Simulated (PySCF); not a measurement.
The cost of calculations on C4H4F3OSe

C4H4F3OSe (SMILES COC([Se-])C(F)=C(F)F) has 13 atoms, and is taken here with a charge of −1 and with spin multiplicity 1. An NMR calculation at the PBE0/pcSseg-1 level (197 basis functions) finished in 35 s in PySCF, on 1 thread of an AMD EPYC 7R13 (Zen 3). Every run below took under a minute.

Neighbour distances include: C–Se 1.98 Å, C–F 1.32 to 1.35 Å, C–O 1.39 to 1.40 Å, C–C 1.33 to 1.48 Å. NMR calculations, computed with PySCF 2.14.0 (with in-house routines). Settings: density fitting. Hardware for each run: 1 thread of an AMD EPYC 7R13 (Zen 3).

Method   Basis                     Mean C shielding (ppm)  Mean H shielding (ppm)  HOMO–LUMO gap (eV)  Wall time  Notes
PW91     6-311G** (212 functions)  71.5                    27.69                   2.95                42 s
PBE0     pcSseg-1 (197 functions)  72.9                    27.56                   4.83                35 s       also field gradients, a triplet excitation and fields on a grid
ωB97X-D  pcSseg-1 (197 functions)  72.6                    27.78                   8.37                33 s

No ratio to PW91/6-311G** is drawn for PBE0/pcSseg-1 or ωB97X-D/pcSseg-1, since the runs differ in settings.

Times are wall-clock times, each measured once on a shared host, where other jobs can slow it. The results hold for the settings shown, and need not be converged.
